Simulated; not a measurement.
# What PBE and CCSDT(Q) cost for CuO

CuO has 2 atoms, and is taken here with a charge of +1 and with spin multiplicity 1. A run at the CCSDT(Q)/def2-TZVPP level (95 basis functions) finished in 45 s, on one NVIDIA H100 GPU and 2 threads of an AMD EPYC 7R13 (Zen 3). Every run below took under five minutes.

Neighbour distances: Cu–O 1.76 Å. Single points, computed with an electronic-structure code.

| Method | Basis | Energy (hartree) | Correlation energy (hartree) | Wall time | Hardware | Notes |
| --- | --- | --- | --- | --- | --- | --- |
| PBE | def2-TZVPP (95 functions) | −1715.01260 | – | 22 s | 1 thread, AMD EPYC 7R13 (Zen 3) | unrestricted |
| r²SCAN | def2-TZVPP (95 functions) | −1715.28269 | – | 42 s | 1 thread, AMD EPYC 7R13 (Zen 3) | unrestricted; also forces |
| HF | def2-TZVPP (95 functions) | −1713.46737 | – | 20 s | 1 thread, AMD EPYC 7R13 (Zen 3) | unrestricted |
| B3LYP | def2-TZVPP (95 functions) | −1715.37198 | – | 19 s | 1 thread, AMD EPYC 7R13 (Zen 3) | unrestricted |
| HSE06 | def2-TZVPP (95 functions) | −1714.99467 | – | 26 s | 1 thread, AMD EPYC 7R13 (Zen 3) | unrestricted |
| ωB97M-V | def2-TZVPP (95 functions) | −1715.20961 | – | 73 s | 1 thread, AMD EPYC 7R13 (Zen 3) | unrestricted; also forces |
| B2PLYP | def2-TZVPP (95 functions) | −1714.99658 | – | 20 s | 1 thread, AMD EPYC 7R13 (Zen 3) | 10 frozen orbitals; unrestricted |
| RPA@PBE | def2-TZVPP (95 functions) | −1714.29152 | −0.94154 | 24 s | 1 thread, AMD EPYC 7R13 (Zen 3) | 10 frozen orbitals; unrestricted |
| CCSD(T) | def2-TZVPP (95 functions) | −1714.03909 | −0.66983 | 18 s | 1 × NVIDIA H100 + 2 threads, AMD EPYC 7R13 (Zen 3) | 10 frozen orbitals |
| CCSD(T) | def2-QZVPP (157 functions) | −1714.12867 | −0.71469 | 56 s | 1 × NVIDIA H100 + 2 threads, AMD EPYC 7R13 (Zen 3) | 10 frozen orbitals |
| CCSDT(Q) | def2-TZVPP (95 functions) | −1714.05642 | −0.68715 | 45 s | 1 × NVIDIA H100 + 2 threads, AMD EPYC 7R13 (Zen 3) | 10 frozen orbitals |

No ratio to PBE/def2-TZVPP is drawn for the higher levels, because of different hardware or settings or searches for a lower state. ⟨S²⟩ of the unrestricted determinant reaches 1.03, against 0.00 for a pure spin state. CCSDT(Q)/def2-TZVPP lies 17.33 millihartree below CCSD(T)/def2-TZVPP. The T1 diagnostic reaches 0.098, so coupled cluster is less dependable here than usual.

Another geometry was used too. Neighbour distances: Cu–O 1.81 Å. Single points, computed with an electronic-structure code. Settings: unrestricted. Each run used 1 thread of an Arm Neoverse N1.

| Method | Basis | Energy (hartree) | Correlation energy (hartree) | Wall time | Notes |
| --- | --- | --- | --- | --- | --- |
| PBE | def2-SVP (45 functions) | −1714.67357 | – | 29 s |  |
| MP2 | STO-3G (23 functions) | −1694.10824 | −0.02816 | 19 s | no frozen orbitals |

No ratio is drawn from the two times, since the runs differ in settings. ⟨S²⟩ of the unrestricted determinant reaches 2.26, against 0.00 for a pure spin state.

The CCSDT(Q)/def2-TZVPP run was launched with `dft run in.yaml --threads 2 --pin off --events-out ev --progress --plain --max-ram 24576MiB --backend cuda --devices 0, --max-vram 18GiB`.

Times are wall-clock times, each measured once on a shared host, where other jobs can slow it. Other jobs may have used the GPU too. The times of the program are those of a development build of December 2026. Unless noted, its times include a search for a lower state from other starts. The results hold for the settings shown, and need not be converged.
